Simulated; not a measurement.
Ge5Se at 8 levels of theory: results, times and hardware

Ge5Se has 6 atoms, and is taken here as neutral and with spin multiplicity 1. A run at the RPA@PBE/def2-TZVP level (288 basis functions) needed 14 s, on 4 threads of an Arm Neoverse V2, building on an earlier run. Every run below took under a minute.

Neighbour distances: Ge–Se 2.43 to 2.64 Å, Ge–Ge 2.34 to 2.93 Å. Single points, run with an electronic-structure code. Settings: no search from other starts. Each run used 4 threads of an Arm Neoverse V2.

Method      Basis                      Energy (hartree)  Correlation energy (hartree)  HOMO–LUMO gap (eV)  Dipole (D)  Wall time  Notes
PBE-D4      def2-TZVP (288 functions)  −12784.83557      –                             1.83                –           6.0 s      started from an earlier run
r²SCAN-D4   def2-TZVP (288 functions)  −12786.66559      –                             2.01                0.67        16 s       started from an earlier run; also forces
HF          6-31G (162 functions)      −12774.63157      –                             7.13                –           4.4 s
BHLYP-D4    def2-TZVP (288 functions)  −12786.60197      –                             4.53                –           17 s       started from an earlier run
PBE0-D4     def2-TZVP (288 functions)  −12785.14489      –                             3.19                –           24 s       started from an earlier run
r²SCAN0-D4  def2-TZVP (288 functions)  −12786.55130      –                             3.29                –           26 s       started from an earlier run
MP2         def2-TZVP (288 functions)  −12778.24207      −1.49846                      –                   –           20 s       54 frozen orbitals; started from an earlier run
RPA@PBE     def2-TZVP (288 functions)  −12778.75413      −2.14577                      –                   –           14 s       54 frozen orbitals; started from an earlier run

No ratio to PBE-D4/def2-TZVP is drawn for the higher levels, because of different settings or a start from an earlier run.

The RPA@PBE/def2-TZVP run was launched with:
    dft run in.yaml --threads 4 --pin off --events-out ev --progress --plain --max-ram 4787MiB

Times are wall-clock times, each measured once on a shared host, where other jobs can slow it. The program was a development build of December 2026, and later builds may differ in speed. The results hold for the settings shown, and need not be converged.
